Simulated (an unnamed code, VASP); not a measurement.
CaCl2: results and run times by method

The system is a crystal of composition CaCl2. A run at the G₀W₀@PBE level (3 atoms, 4×4×4 k mesh) took 20 min in the unnamed code, on 2 threads of an Arm Neoverse V1.

Cell: 3 atoms, space group R3m, edges of 6.607 Å, angles of 34.2°, 27.06 Å³ per atom. Single points, computed with the unnamed code. Settings: no spin polarisation.

Method      Basis                               k mesh  Gap (eV)  Pressure (GPa)  Largest force (eV/Å)  Correlation energy (eV/atom)  Wall time  Hardware                                            Notes
PBE         PAW, 420 eV                         8×8×8   4.32      1.4             0.012                 –                             5.8 s      2 threads, Arm Neoverse V1                          also forces, stress and bands on a path
r²SCAN      PAW, 500 eV                         8×8×8   4.77      0.7             0.017                 –                             14 s       2 threads, Arm Neoverse V1                          also forces, stress and bands on a path
HSE06       PAW, 420 eV                         4×4×4   5.72      1.0             0.090                 –                             34 s       4 threads, Arm Neoverse V1                          also forces, stress and bands on a path
HSE06       PAW, 420 eV                         6×6×6   5.72      1.0             0.088                 –                             6.2 min    2 threads, Arm Neoverse N1                          also forces, stress and bands on a path
PBE0        PAW, 420 eV                         6×6×6   6.47      1.0             0.092                 –                             6.6 min    2 threads, Arm Neoverse N1                          also forces, stress and bands on a path
RPA@PBE     norm-conserving potentials, 925 eV  4×4×4   –         –               –                     −12.995                       12 min     1 × NVIDIA H100 + 2 threads, AMD EPYC 7R13 (Zen 3)  response to 224 eV, extrapolated; also fields on a grid
G₀W₀@HSE06  PAW, 420 eV                         4×4×4   7.62      –               –                     –                             7.8 min    2 threads, Arm Neoverse V1                          305 empty bands; screening to 140 eV; contour deformation
G₀W₀@LDA    PAW, 420 eV                         4×4×4   6.91      –               –                     –                             4.5 min    2 threads, Arm Neoverse V1                          305 empty bands; screening to 140 eV; contour deformation
G₀W₀@PBE    PAW, 420 eV                         4×4×4   7.17      –               –                     –                             20 min     2 threads, Arm Neoverse V1                          561 empty bands; screening to 210 eV; contour deformation

No ratio to PBE is drawn for the higher levels, since the runs differ in hardware or settings. The 7.62 eV of G₀W₀@HSE06 is a quasiparticle gap; its starting point has 5.72 eV.

The cell is the same as above. Single points, computed with VASP 6.6.1. Settings: no spin polarisation.

Method    Basis                          k mesh  Gap (eV)  Pressure (GPa)  Largest force (eV/Å)  Hardware                                                Notes
PBE       PAW (Ca_sv, Cl), 520 eV        6×6×6   4.35      1.5             0.020                 1 MPI rank, AMD EPYC 9R45 (Zen 5)                       also forces, stress and fields on a grid
r²SCAN    PAW (Ca_sv, Cl), 520 eV        6×6×6   4.78      0.8             0.017                 1 MPI rank, Intel Xeon 6975P-C (Granite Rapids)         also forces and stress
HSE06     PAW (Ca_sv, Cl), 520 eV        4×4×4   5.73      1.1             0.066                 1 MPI rank, AMD EPYC 9R45 (Zen 5)                       also forces and stress
G₀W₀@LDA  PAW (Ca_sv_GW, Cl_GW), 500 eV  2×2×2   6.67      –               –                     1 MPI rank, Intel Xeon Platinum 8559C (Emerald Rapids)  224 bands; screening to 100 eV; PRECFOCK = Fast

From PBE to r²SCAN the gap goes from 4.35 to 4.78 eV. The 6.67 eV of G₀W₀@LDA is a quasiparticle gap; its starting point has 3.99 eV.

Starting cell: 3 atoms, space group R3m, edges of 6.612 Å, angles of 34.2°, 27.12 Å³ per atom. Relaxations of cell and atoms, computed with the unnamed code. Settings: an 8×8×8 k mesh; no spin polarisation. Hardware for each run: 2 threads of an Arm Neoverse N1.

Method        Basis        Relaxed volume (Å³/atom)  Gap (eV)  Wall time  Notes
PBE-D4        PAW, 420 eV  27.34                     4.33      33 s
r²SCAN+rVV10  PAW, 500 eV  27.06                     4.71      2.2 min    also fields on a grid

No cost ratio is given, since the runs differ in settings.

The G₀W₀@PBE run was launched with:
    dft run input.yaml --threads 2 --pin off --max-ram 3686MiB --backend cpu --events-out ev --progress --plain --runs-dir out

Each time is the wall time of a single run on a shared host, where other jobs can slow it. Other jobs may have used the GPU too. The unnamed code was a development build of December 2026, and later builds may differ in speed. Gaps are read on the k mesh, which can miss the band edges. The 2×2×2 mesh is coarse, and a denser one would cost more. Results belong to these settings; their convergence is not shown here.
